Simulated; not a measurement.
The cost of calculations on CH4FGeNS

CH4FGeNS (SMILES [F][GeH]1[NH][CH]1S) has 9 atoms, and is taken here as neutral and with spin multiplicity 1. A run at the CCSD(T)/def2-TZVPP level (239 basis functions) finished in 3.3 min, on 4 threads of an Arm Neoverse V1. Every run below took under five minutes.

Neighbour distances include: Ge–F 1.74 Å, Ge–N 1.83 Å, Ge–C 1.92 Å, C–S 1.79 Å. Single points, computed with an electronic-structure code. Each run used 4 threads of an Arm Neoverse V1.

Method     Basis                       Energy (hartree)  Correlation energy (hartree)  HOMO–LUMO gap (eV)  Dipole (D)  Wall time  Notes
PBE-D4     def2-TZVPP (239 functions)  −2669.69409       –                             3.62                0.75        2.6 s      also forces
r²SCAN-D4  def2-TZVPP (239 functions)  −2670.25197       –                             4.04                0.79        5.5 s      also forces
PBE0-D4    def2-TZVPP (239 functions)  −2669.77980       –                             5.63                –           3.5 s
ωB97M-V    def2-TZVPP (239 functions)  −2670.17908       –                             9.66                0.89        12 s       also forces
ωB97X-V    def2-TZVPP (239 functions)  −2670.06488       –                             9.98                –           9.0 s
B2PLYP     def2-TZVPP (239 functions)  −2669.75294       –                             –                   –           6.0 s      17 frozen orbitals
MP2        def2-QZVPP (450 functions)  −2668.49279       −1.38400                      –                   –           23 s       17 frozen orbitals
CCSD(T)    def2-TZVPP (239 functions)  −2668.16960       −1.12379                      –                   –           3.3 min    17 frozen orbitals

On like hardware and at like settings, r²SCAN-D4/def2-TZVPP took about 2.1 times as long as PBE-D4/def2-TZVPP, and ωB97M-V/def2-TZVPP about 4.6 times. No ratio to PBE-D4/def2-TZVPP is drawn for the other higher levels, since the runs differ in settings.

The CCSD(T)/def2-TZVPP run was launched with:
    dft run in.yaml --threads 4 --pin off --events-out ev --progress --plain --max-ram 10444MiB

Each time is the wall time of a single run on a host shared with other jobs, which makes it rough. The times of the program are those of a development build of December 2026. Unless noted, its times include a search for a lower state from other starts. Results belong to these settings; their convergence is not shown here.
